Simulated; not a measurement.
# LiFeRh2: results and run times by method

The system is a crystal of composition LiFeRh2. A relaxation of cell and atoms at the r²SCAN level (4 atoms, 14×14×14 k mesh) finished in 3.2 min, on 1 thread of an Arm Neoverse V2. Every run below took under five minutes.

Starting cell: 4 atoms, space group Fm-3m, edges of 4.161 Å, angles of 60°, 12.74 Å³ per atom. Relaxations of cell and atoms, computed with an electronic-structure code. Further output: populations. Settings: a 14×14×14 k mesh; spin-polarised.
- PBE (plane waves to 420 eV with PAW): 26 s on 1 thread of an AMD EPYC 9R45 (Zen 5); relaxed volume 12.79 Å³/atom, no gap, net moment 3.61 μB
- r²SCAN (plane waves to 500 eV with PAW): 3.2 min on 1 thread of an Arm Neoverse V2; relaxed volume 12.70 Å³/atom, no gap, net moment 4.40 μB

No cost ratio is given, since the runs differ in hardware and settings.

The r²SCAN run was launched with `dft run input.yaml --threads 1 --pin off --max-ram 2560MiB --backend cpu --events-out ev --progress --plain --runs-dir out`.

Each time is the wall time of a single run on a host shared with other jobs, which makes it rough. The program was a development build of December 2026, and later builds may differ in speed. With spin, its times can include a search for a lower state. Some runs may not have reached the lowest state. Results belong to these settings; their convergence is not shown here.
